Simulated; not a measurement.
The cost of calculations on NiN4H12

NiN4H12 has 17 atoms, and is taken here with a charge of +2 and with spin multiplicity 3, which need not be its ground state. A run at the CCSD(T)/def2-SVP level (147 basis functions) took 1.8 min, on 4 threads of an Intel Xeon Platinum 8375C (Ice Lake), building on an earlier run. Every run below took under five minutes.

Neighbour distances: Ni–N 2.09 Å, N–H 1.03 Å. Single points, run with an electronic-structure code. Settings: unrestricted; no search from other starts; started from an earlier run. Each run used 4 threads of an Intel Xeon Platinum 8375C (Ice Lake).

Method     Basis                      Energy (hartree)  Correlation energy (hartree)  Wall time  Notes
LDA        def2-TZVP (241 functions)  −1729.62948       –                             6.5 s
PBE-D4     def2-TZVP (241 functions)  −1733.66749       –                             13 s
r²SCAN-D4  def2-TZVP (241 functions)  −1734.05431       –                             18 s
HF         STO-3G (50 functions)      −1711.79351       –                             1.7 s
B3LYP-D4   def2-TZVP (241 functions)  −1734.25534       –                             31 s
LC-ωPBE    def2-TZVP (241 functions)  −1733.86410       –                             14 s
PBE0-D4    def2-TZVP (241 functions)  −1733.69721       –                             24 s
MP2        def2-TZVP (241 functions)  −1732.75508       −1.41261                      7.5 s      9 frozen orbitals
CCSD(T)    def2-SVP (147 functions)   −1732.02830       −1.13475                      1.8 min    9 frozen orbitals

No ratio to PBE-D4/def2-TZVP is drawn for the higher levels, because of different settings or a start from an earlier run. ⟨S²⟩ of the unrestricted determinant reaches 2.97, against 2.00 for a pure spin state.

The CCSD(T)/def2-SVP run was launched with:
    dft run in.yaml --threads 4 --pin off --events-out ev --progress --plain --max-ram 8704MiB

Times are wall-clock times, each measured once on a host shared with other jobs, which makes it rough. The times of the program are those of a development build of December 2026. Results belong to these settings; their convergence is not shown here.
